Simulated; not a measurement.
# CClSi: results and run times by method

CClSi has 3 atoms, and is taken here as neutral and with spin multiplicity 4, which need not be its ground state. A run at the CCSDT(Q)/cc-pVTZ level (98 basis functions) needed 2.1 min, on one NVIDIA H100 GPU and 2 threads of an AMD EPYC 7R13 (Zen 3). Every run below took under five minutes.

Neighbour distances: Si–Cl 2.08 Å, Si–C 1.86 Å. Single points, computed with an electronic-structure code.

| Method | Basis | Energy (hartree) | Correlation energy (hartree) | Wall time | Hardware | Notes |
| --- | --- | --- | --- | --- | --- | --- |
| PBE | cc-pVTZ (98 functions) | −787.27881 | – | 1.1 s | 1 × NVIDIA H100 + 2 threads, AMD EPYC 7R13 (Zen 3) | unrestricted |
| r²SCAN | cc-pVTZ (98 functions) | −787.58716 | – | 1.7 s | 1 × NVIDIA H100 + 2 threads, AMD EPYC 7R13 (Zen 3) | unrestricted |
| HF | cc-pVTZ (98 functions) | −786.22411 | – | 6.0 s | 1 thread, AMD EPYC 7R13 (Zen 3) | unrestricted |
| B3LYP | cc-pVTZ (98 functions) | −787.69500 | – | 2.8 s | 1 × NVIDIA H100 + 2 threads, AMD EPYC 7R13 (Zen 3) | unrestricted |
| PBE0 | cc-pVTZ (98 functions) | −787.34155 | – | 2.9 s | 1 × NVIDIA H100 + 2 threads, AMD EPYC 7R13 (Zen 3) | unrestricted |
| ωB97M-V | cc-pVTZ (98 functions) | −787.61232 | – | 7.5 s | 1 × NVIDIA H100 + 2 threads, AMD EPYC 7R13 (Zen 3) | unrestricted |
| B2PLYP | cc-pVTZ (98 functions) | −787.37835 | – | 4.7 s | 1 × NVIDIA H100 + 2 threads, AMD EPYC 7R13 (Zen 3) | 11 frozen orbitals; unrestricted |
| MP2 | cc-pVDZ (50 functions) | −786.45073 | −0.26487 | 1.0 s | 1 thread, Intel Xeon 6975P-C (Granite Rapids) | 11 frozen orbitals; unrestricted; also forces |
| RPA@PBE | cc-pVTZ (98 functions) | −786.84307 | −0.66855 | 6.0 s | 1 × NVIDIA H100 + 2 threads, AMD EPYC 7R13 (Zen 3) | 11 frozen orbitals; unrestricted |
| SC-NEVPT2(5,7) | cc-pVDZ (50 functions) | −786.46033 | – | 1.6 s | 1 thread, Intel Xeon 6975P-C (Granite Rapids) | frozen core; restricted open-shell |
| CCSD(T) | cc-pVTZ (98 functions) | −786.64261 | −0.42168 | 3.5 s | 1 × NVIDIA H100 + 2 threads, AMD EPYC 7R13 (Zen 3) | 11 frozen orbitals; restricted open-shell |
| CCSDT(Q) | cc-pVTZ (98 functions) | −786.64632 | −0.42538 | 2.1 min | 1 × NVIDIA H100 + 2 threads, AMD EPYC 7R13 (Zen 3) | 11 frozen orbitals; restricted open-shell |

No ratio to PBE/cc-pVTZ is drawn for the higher levels, because of different hardware or settings or searches for a lower state. CCSDT(Q)/cc-pVTZ lies 3.71 millihartree below CCSD(T)/cc-pVTZ. The T1 diagnostic reaches 0.053, so coupled cluster is less dependable here than usual.

The CCSDT(Q)/cc-pVTZ run was launched with `dft run in.yaml --threads 2 --pin off --events-out ev --progress --plain --max-ram 16896MiB --backend cuda --devices 0, --max-vram 18GiB`.

Times are wall-clock times, each measured once on a host shared with other jobs, which makes it rough. Other jobs may have used the GPU too. The program was a development build of December 2026, and later builds may differ in speed. Unless noted, its times include a search for a lower state from other starts. The results hold for the settings shown, and need not be converged.
